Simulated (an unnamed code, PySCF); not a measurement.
# TiI3F: results and run times by method

TiI3F (SMILES [F][Ti]([I])([I])[I]) has 5 atoms, and is taken here as neutral and with spin multiplicity 1. A run at the CCSD(T)/def2-SVP level (123 basis functions) needed 36 s in the unnamed code, on 4 threads of an Arm Neoverse V2.

Neighbour distances: Ti–I 2.53 Å, Ti–F 1.73 Å. Single points, computed with the unnamed code. Settings: core potential. Each one ran with 4 threads of an Arm Neoverse V2.

| Method | Basis | Energy (hartree) | Correlation energy (hartree) | HOMO–LUMO gap (eV) | Dipole (D) | Wall time | Notes |
| --- | --- | --- | --- | --- | --- | --- | --- |
| BLYP-D4 | def2-TZVPP (245 functions) | −1842.63664 | – | 2.36 | – | 4.5 s |  |
| revPBE-D4 | def2-TZVPP (245 functions) | −1842.76234 | – | 2.42 | – | 4.2 s |  |
| B97M-V | def2-TZVPP (245 functions) | −1842.45015 | – | 2.69 | – | 18 s |  |
| r²SCAN-D4 | def2-TZVPP (245 functions) | −1843.04074 | – | 2.67 | 0.64 | 8.5 s | also forces |
| HSE06-D4 | def2-TZVPP (245 functions) | −1842.47232 | – | 3.39 | – | 7.0 s |  |
| PBE0-D4 | def2-TZVPP (245 functions) | −1842.48854 | – | 4.13 | – | 6.5 s |  |
| r²SCAN0-D4 | def2-TZVPP (245 functions) | −1842.90108 | – | 4.33 | – | 11 s |  |
| PBE-QIDH | def2-TZVPP (245 functions) | −1841.90415 | – | – | – | 14 s | 18 frozen orbitals |
| MP2 | def2-TZVPP (245 functions) | −1840.30106 | −2.20270 | – | – | 8.0 s | 18 frozen orbitals |
| RPA@PBE | def2-TZVPP (245 functions) | −1840.86528 | −2.88447 | – | – | 13 s | 18 frozen orbitals |
| CCSD(T) | def2-SVP (123 functions) | −1838.73871 | −0.92588 | – | – | 36 s | 18 frozen orbitals |

On like hardware and at like settings, PBE-QIDH/def2-TZVPP took about 3.0 times as long as BLYP-D4/def2-TZVPP, MP2/def2-TZVPP about 1.8 times and RPA@PBE/def2-TZVPP about 2.8 times. No ratio to BLYP-D4/def2-TZVPP is drawn for r²SCAN-D4/def2-TZVPP or CCSD(T)/def2-SVP, since the runs differ in settings.

Neighbour distances: Ti–I 2.53 Å, Ti–F 1.73 Å. Single points, computed with PySCF 2.14.0. Settings: density fitting; core potential. Each one ran with 2 threads of an Intel Xeon 6975P-C (Granite Rapids).

| Method | Basis | Energy (hartree) | Correlation energy (hartree) | HOMO–LUMO gap (eV) | Dipole (D) | Notes |
| --- | --- | --- | --- | --- | --- | --- |
| PBE-D4 | def2-TZVPP (245 functions) | −1842.42112 | – | 2.41 | 0.67 |  |
| r²SCAN-D4 | def2-TZVPP (245 functions) | −1843.04084 | – | 2.67 | 0.64 |  |
| B3LYP-D4 | def2-TZVPP (245 functions) | −1843.05523 | – | 3.73 | 0.74 |  |
| B2PLYP | def2-TZVPP (245 functions) | −1842.03927 | – | – | – | 18 frozen orbitals |
| MP2 | def2-TZVPP (245 functions) | −1840.30087 | −2.20263 | – | – | 18 frozen orbitals |
| CCSD(T) | def2-SVP (123 functions) | −1838.73866 | −0.92598 | – | – | 18 frozen orbitals |

The CCSD(T)/def2-SVP (unnamed code) run was launched with `dft run in.yaml --threads 4 --pin off --events-out ev --progress --plain --max-ram 11315MiB`.

Times are wall-clock times, each measured once on a shared host, where other jobs can slow it. The unnamed code was a development build of December 2026, and later builds may differ in speed. Unless noted, its times include a search for a lower state from other starts. The results hold for the settings shown, and need not be converged.
